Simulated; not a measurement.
Rh3 at 8 levels of theory: results, times and hardware

Rh3 has 3 atoms, and is taken here with a charge of −1 and with spin multiplicity 5, which need not be its ground state. A run at the RPA@PBE/def2-TZVPD level (120 basis functions) took 4.8 s, on 4 threads of an Arm Neoverse V2, building on an earlier run. Every run below took under a minute.

Neighbour distances: Rh–Rh 2.45 Å. Single points, run with an electronic-structure code. Settings: def2-TZVPD (120 functions); unrestricted; no search from other starts; core potential; started from an earlier run. Each one ran with 4 threads of an Arm Neoverse V2.

Method     Energy (hartree)  Correlation energy (hartree)  Wall time  Notes
BLYP-D4    −331.66158        –                             4.0 s
PBE-D4     −331.79499        –                             4.0 s
r²SCAN-D4  −331.81219        –                             18 s
HF         −329.18701        –                             33 s
HSE06-D4   −331.62374        –                             9.5 s
LC-ωPBE    −331.63385        –                             16 s
ωB97X-V    −331.48734        –                             51 s
RPA@PBE    −331.00522        −2.10294                      4.8 s      no frozen orbitals

No ratio to PBE-D4 is drawn for the higher levels, because of a start from an earlier run. The highest filled level lies above zero in at least one run, where the extra charge is then held only by the finite basis. ⟨S²⟩ of the unrestricted determinant reaches 8.10, against 6.00 for a pure spin state.

The RPA@PBE run was launched with:
    dft run in.yaml --threads 4 --pin off --events-out ev --progress --plain --max-ram 3916MiB

Each time is the wall time of a single run on a host shared with other jobs, which makes it rough. The program was a development build of December 2026, and later builds may differ in speed. Results belong to these settings; their convergence is not shown here.
